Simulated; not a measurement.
# Timings for B2NH6: PBE, CCSD(T) and more

B2NH6 has 9 atoms, and is taken here with a charge of +1 and with spin multiplicity 1. A run at the CCSD(T)/def2-TZVPP level (177 basis functions) took 13 s, on 2 threads of an Intel Xeon at 2.6 GHz. Every run below took under a minute.

Neighbour distances: B–N 1.34 Å, B–B 1.67 Å, N–H 1.01 Å, B–H 1.18 to 1.37 Å. Single points, run with an electronic-structure code. Settings: def2-TZVPP (177 functions). Each one ran with 2 threads of an Intel Xeon at 2.6 GHz.
- PBE-D4: 1.2 s; energy −107.66418 hartree
- r²SCAN-D4: 2.0 s; energy −107.75407 hartree
- B3LYP-D4: 1.6 s; energy −107.84329 hartree
- PBE0-D4: 1.6 s; energy −107.68372 hartree, HOMO–LUMO gap 8.78 eV
- ωB97M-V: 4.2 s; energy −107.75631 hartree
- CCSD(T) (3 frozen orbitals): 13 s; energy −107.56821 hartree, correlation energy −0.48026 hartree

At the same numerical settings on the same kind of machine, r²SCAN-D4 took about 1.6 times as long as PBE-D4, ωB97M-V about 3.4 times and CCSD(T) about 10 times.

The CCSD(T) run was launched with `dft run in.yaml --threads 2 --pin off --events-out ev --progress --plain --max-ram 4352MiB`.

Times are wall-clock times, each measured once on a host shared with other jobs, which makes it rough. The program was a development build of December 2026, and later builds may differ in speed. Unless noted, its times include a search for a lower state from other starts. The results hold for the settings shown, and need not be converged.
